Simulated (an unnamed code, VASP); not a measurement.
The cost of calculations on SbSCl

The system is a slab of composition SbSCl. A run at the HSE06 level (3 atoms, 6×6×1 k mesh) needed 98 s in the unnamed code, on 4 threads of an Intel Xeon 6975P-C (Granite Rapids).

Cell: 3 atoms, edges of 3.803, 3.803 and 30.039 Å, angles of 90°, 90° and 120°. Single points with forces, stress and bands on a path, computed with the unnamed code. Settings: no spin polarisation.

Method  Basis        k mesh   Gap (eV)  Largest force (eV/Å)  Wall time  Hardware
PBE     PAW, 420 eV  12×12×1  1.70      0.163                 5.5 s      4 threads, Intel Xeon 6975P-C (Granite Rapids)
r²SCAN  PAW, 500 eV  12×12×1  1.88      0.003                 11 s       4 threads, Intel Xeon 6975P-C (Granite Rapids)
HSE06   PAW, 420 eV  6×6×1    2.32      0.189                 98 s       4 threads, Intel Xeon 6975P-C (Granite Rapids)
HSE06   PAW, 420 eV  6×6×1    2.32      0.189                 43 s       1 × NVIDIA H100 + 2 threads, AMD EPYC 7R13 (Zen 3)
PBE0    PAW, 420 eV  6×6×1    3.01      0.203                 98 s       4 threads, Intel Xeon 6975P-C (Granite Rapids)

No ratio to PBE is drawn for the higher levels, since the runs differ in hardware or settings.

The cell is the same as above. Single points with forces and stress, run with VASP 6.6.1. Settings: a 6×6×1 k mesh; no spin polarisation.

Method  Basis                    Gap (eV)  Largest force (eV/Å)
PBE     PAW (Cl, S, Sb), 400 eV  1.72      0.155
r²SCAN  PAW (Cl, S, Sb), 440 eV  1.91      0.040
HSE06   PAW (Cl, S, Sb), 400 eV  2.33      0.268

From PBE to HSE06 the gap goes from 1.72 to 2.33 eV.

The starting cell is the same as above. Relaxation of the atoms and part of the cell, run with the unnamed code. Settings: plane waves to 420 eV with PAW; a 6×6×1 k mesh; no spin polarisation. HSE06 took 4.7 min on 4 threads of an Intel Xeon 6975P-C (Granite Rapids). Result: gap 2.33 eV.

Another structure of this composition, at the start: 3 atoms, edges of 3.836, 3.836 and 30.039 Å, angles of 90°, 90° and 120°. Relaxations of the atoms and part of the cell, run with the unnamed code. Settings: a 12×12×1 k mesh; no spin polarisation. Hardware for each run: 4 threads of an Intel Xeon 6975P-C (Granite Rapids).

Method  Basis        Gap (eV)  Wall time  Notes
PBEsol  PAW, 420 eV  1.58      21 s       also fields on a grid
r²SCAN  PAW, 500 eV  1.88      36 s

No cost ratio is given, since the runs differ in settings.

The HSE06 (unnamed code, single point, CPU) run was launched with:
    dft run input.yaml --threads 4 --pin off --max-ram 5529MiB --backend cpu --events-out ev --progress --plain --runs-dir out

Each time is the wall time of a single run on a shared host, where other jobs can slow it. Other jobs may have used the GPU too. The unnamed code was a development build of December 2026, and later builds may differ in speed. Gaps lie between the cell's highest filled and lowest empty level on the k mesh. The results hold for the settings shown, and need not be converged.
